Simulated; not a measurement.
# Timings for ZnPHSeS: HF and r²SCAN

ZnPHSeS has 5 atoms, and is taken here as neutral and with spin multiplicity 1. A run at the r²SCAN-D4/def2-SVP level (104 basis functions) needed 1.9 s, on 2 threads of an Arm Neoverse V1.

Neighbour distances: Se–S 2.24 Å, P–Se 2.29 Å, P–S 2.16 Å, S–H 1.37 Å. No bond of normal length joins PHSeS and Zn, which come within 13.85 Å. Single points, computed with an electronic-structure code. Each one ran with 2 threads of an Arm Neoverse V1.

| Method | Basis | Energy (hartree) | Wall time | Notes |
| --- | --- | --- | --- | --- |
| r²SCAN-D4 | def2-SVP (104 functions) | −4920.16189 | 1.9 s | no search from other starts |
| HF | STO-3G (55 functions) | −4861.32082 | 5.1 s |  |

No ratio is drawn from the two times, since the runs differ in settings.

The r²SCAN-D4/def2-SVP run was launched with `dft run input.yaml --threads 2 --pin off --max-ram 4350MiB --events-out events.jsonl --progress --plain --runs-dir runs`.

Times are wall-clock times, each measured once on a shared host, where other jobs can slow it. The program was a development build of December 2026, and later builds may differ in speed. Unless noted, its times include a search for a lower state from other starts. Results belong to these settings; their convergence is not shown here.
